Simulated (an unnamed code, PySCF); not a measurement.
# C4H4F2 at 7 levels of theory: results, times and hardware

C4H4F2 (SMILES C=CC=C(F)F) has 10 atoms, and is taken here as neutral and with spin multiplicity 1.

Neighbour distances: C–F 1.31 Å, C–C 1.33 to 1.44 Å, C–H 1.08 to 1.09 Å. Single points, computed with the unnamed code. Each run used 1 thread of an Arm Neoverse V1.

| Method | Basis | Energy (hartree) | Correlation energy (hartree) | HOMO–LUMO gap (eV) | Wall time | Notes |
| --- | --- | --- | --- | --- | --- | --- |
| BLYP | cc-pVDZ (104 functions) | −354.39525 | – | 4.04 | 11 s |  |
| PBE | cc-pVDZ (104 functions) | −354.09595 | – | 4.06 | 10 s |  |
| HF | cc-pVDZ (104 functions) | −352.64984 | – | 12.36 | 5.1 s |  |
| B3LYP | 6-31G* (98 functions) | −354.46085 | – | 5.69 | 11 s |  |
| MP2 | cc-pVDZ (104 functions) | −353.54061 | −0.89077 | – | 6.3 s | 6 frozen orbitals |
| CCSD(T) | cc-pVDZ (104 functions) | −353.60790 | −0.95807 | – | 93 s | 6 frozen orbitals |

With matching settings and hardware, MP2/cc-pVDZ took about 0.62 times as long as PBE/cc-pVDZ. A ratio under one can come from fewer iterations or a quieter host. No ratio to PBE/cc-pVDZ is drawn for B3LYP/6-31G* or CCSD(T)/cc-pVDZ, since the runs differ in settings. MP2/cc-pVDZ gives 93 % of the correlation energy of CCSD(T)/cc-pVDZ.

Another geometry was used too. Neighbour distances: C–F 1.31 Å, C–C 1.33 to 1.45 Å, C–H 1.09 to 1.10 Å. NMR calculations, computed with PySCF 2.14.0 (with in-house routines). Settings: pcSseg-2 (272 functions); density fitting. Each one ran with 1 thread of an Arm Neoverse V2.

| Method | Mean C shielding (ppm) | Mean H shielding (ppm) | HOMO–LUMO gap (eV) |
| --- | --- | --- | --- |
| PBE | 49.5 | 25.66 | 3.95 |
| PBE0 | 53.2 | 25.65 | 5.94 |

The CCSD(T)/cc-pVDZ run was launched with `dft run run.yaml --threads 1 --pin off --max-ram 2610MiB --events-out events.jsonl --progress --plain --runs-dir runs`.

Times are wall-clock times, each measured once on a shared host, where other jobs can slow it. The times of the unnamed code are those of a development build of December 2026. Unless noted, its times include a search for a lower state from other starts. Results belong to these settings; their convergence is not shown here.
